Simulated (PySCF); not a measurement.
# The cost of calculations on C3H2ClOP

C3H2ClOP (SMILES Clc1cpco1) has 8 atoms, and is taken here as neutral and with spin multiplicity 1. An NMR calculation at the PBE0/pcSseg-1 level (126 basis functions) took 8.6 s in PySCF, on 1 thread of an Arm Neoverse V2.

Neighbour distances include: C–Cl 1.70 Å, C–P 1.71 to 1.78 Å, C–O 1.34 to 1.35 Å, C–C 1.36 Å. NMR calculations, run with PySCF 2.14.0 (with in-house routines). Settings: density fitting. Each one ran with 1 thread of an Arm Neoverse V2.
- PBE0 (pcSseg-1, 126 functions; continuum solvent, dimethylsulfoxide): 8.6 s; mean C shielding 28.1 ppm, mean H shielding 23.19 ppm, HOMO–LUMO gap 5.85 eV
- mPW1PW91 (pcSseg-2, 258 functions): 29 s; mean C shielding 23.3 ppm, mean H shielding 23.45 ppm, HOMO–LUMO gap 5.74 eV

No cost ratio is given, since the runs differ in settings.

Times are wall-clock times, each measured once on a host shared with other jobs, which makes it rough. Results belong to these settings; their convergence is not shown here.
